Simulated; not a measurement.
# Timings for Hf2AsN: PBEsol and r²SCAN

The system is a crystal of composition Hf2AsN. A relaxation of cell and atoms at the r²SCAN level (12 atoms, 6×6×6 k mesh) needed 8.5 min, on 2 threads of an Arm Neoverse V1.

Starting cell: 12 atoms, space group P-31m, edges of 6.065, 5.924 and 5.924 Å, angles of 120°, 90° and 90°, 15.36 Å³ per atom. Relaxation of cell and atoms, computed with an electronic-structure code. Settings: plane waves to 500 eV with PAW; a 6×6×6 k mesh; no spin polarisation. r²SCAN took 8.5 min on 2 threads of an Arm Neoverse V1. Result: relaxed volume 15.96 Å³/atom, no gap.

Starting cell: 12 atoms, space group P-31m, edges of 6.026, 5.881 and 5.881 Å, angles of 120°, 90° and 90°, 15.04 Å³ per atom. Relaxation of cell and atoms, run with an electronic-structure code. Further output: fields on a grid. Settings: plane waves to 420 eV with PAW; a 6×6×6 k mesh; no spin polarisation. PBEsol took 2.1 min on 2 threads of an Intel Xeon 6975P-C (Granite Rapids). Result: relaxed volume 15.65 Å³/atom, no gap.

The r²SCAN run was launched with `dft run input.yaml --threads 2 --pin off --max-ram 5120MiB --backend cpu --events-out ev --progress --plain --runs-dir out`.

Times are wall-clock times, each measured once on a shared host, where other jobs can slow it. The times of the program are those of a development build of December 2026. The results hold for the settings shown, and need not be converged.
